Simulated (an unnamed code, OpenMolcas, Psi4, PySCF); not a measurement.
What PBE and CCSD(T) cost for WOF4

WOF4 has 6 atoms, and is taken here as neutral and with spin multiplicity 1. A run at the CCSD(T)/def2-SVP level (102 basis functions) took 10 s in the unnamed code, on 4 threads of an Intel Xeon at 2.6 GHz, building on an earlier run.

Neighbour distances: W–F 1.85 Å, W–O 1.67 Å. Single points, run with the unnamed code. Settings: no search from other starts; core potential; started from an earlier run. Hardware for each run: 4 threads of an Intel Xeon at 2.6 GHz.

Method      Basis                      Energy (hartree)  Correlation energy (hartree)  HOMO–LUMO gap (eV)  Dipole (D)  Wall time  Notes
PBE-D4      def2-TZVP (195 functions)  −541.80115        –                             5.10                –           1.5 s
revPBE-D4   def2-TZVP (195 functions)  −542.12101        –                             5.11                –           1.6 s
B97M-V      def2-TZVP (195 functions)  −542.02502        –                             5.66                –           5.0 s
r²SCAN-D4   def2-TZVP (195 functions)  −542.04267        –                             5.54                –           2.7 s
HF          def2-TZVP (195 functions)  −539.43657        –                             15.74               0.52        2.7 s      also forces
HSE06-D4    def2-TZVP (195 functions)  −541.68908        –                             6.82                –           2.3 s
PBE0-D4     def2-TZVP (195 functions)  −541.70866        –                             7.62                –           2.0 s
r²SCAN0-D4  def2-TZVP (195 functions)  −541.88430        –                             7.95                –           3.3 s
B2PLYP      def2-TZVP (195 functions)  −541.79835        –                             –                   –           4.0 s      5 frozen orbitals
MP2         def2-TZVP (195 functions)  −541.12337        −1.68680                      –                   –           2.7 s      5 frozen orbitals
RPA@PBE     def2-TZVP (195 functions)  −541.71672        −2.40360                      –                   –           3.7 s      5 frozen orbitals
CCSD(T)     def2-SVP (102 functions)   −540.11818        −1.31565                      –                   –           10 s       5 frozen orbitals

No ratio to PBE-D4/def2-TZVP is drawn for the higher levels, because of different settings or a start from an earlier run.

Neighbour distances: W–F 1.85 Å, W–O 1.67 Å. Single points, computed with Psi4 1.11. Settings: def2-SVP (102 functions); core potential.

Method  Energy (hartree)  Correlation energy (hartree)  HOMO–LUMO gap (eV)  Dipole (D)  Notes
PBE     −541.19556        –                             5.05                0.46        also forces
M06-L   −541.56487        –                             5.47                0.41        also forces
HF      −538.80280        –                             15.62               0.42
PBE0    −541.09969        –                             7.55                0.40
B2PLYP  −541.07034        –                             –                   –           5 frozen orbitals; density fitting for correlation
MP2     −540.12536        −1.32257                      –                   –           5 frozen orbitals
MP3     −540.02820        −1.22540                      –                   –           5 frozen orbitals
CCSD    −540.07218        −1.26938                      –                   –           5 frozen orbitals

No ratio to PBE is drawn for the higher levels, since the runs differ in hardware or settings. MP2 gives 104 % of the correlation energy of CCSD.

The geometry is the same as just above. Single points, computed with PySCF 2.14.0. Settings: def2-SVP (102 functions); core potential. Each one ran with 1 thread of an Arm Neoverse V1.

Method   Energy (hartree)  Correlation energy (hartree)  HOMO–LUMO gap (eV)  Dipole (D)  Notes
PBE      −541.19556        –                             5.05                0.46
r²SCAN   −541.42810        –                             5.48                0.43
B3LYP    −541.59278        –                             7.01                0.40
B2PLYP   −541.07029        –                             –                   –           5 frozen orbitals
CCSD(T)  −540.11785        −1.31505                      –                   –           5 frozen orbitals

The geometry is the same as just above. Single points, run with OpenMolcas 26.06. Settings: def2-SVP (102 functions); core potential. Hardware for each run: 1 thread of an Intel Xeon 6975P-C (Granite Rapids).

Method  Energy (hartree)  Correlation energy (hartree)  HOMO–LUMO gap (eV)  Dipole (D)  Notes
PBE     −541.19557        –                             5.05                0.46        also forces
r²SCAN  −541.42811        –                             5.48                0.43        also forces
HF      −538.80280        –                             15.62               0.42        also forces
B3LYP   −541.59278        –                             7.01                0.40        also forces
B2PLYP  −541.07029        –                             –                   –           5 frozen orbitals
MP2     −540.12536        −1.32257                      –                   –           5 frozen orbitals

The CCSD(T)/def2-SVP (unnamed code) run was launched with:
    dft run in.yaml --threads 4 --pin off --events-out ev --progress --plain --max-ram 3916MiB

Times are wall-clock times, each measured once on a shared host, where other jobs can slow it. The unnamed code was a development build of December 2026, and later builds may differ in speed. Results belong to these settings; their convergence is not shown here.
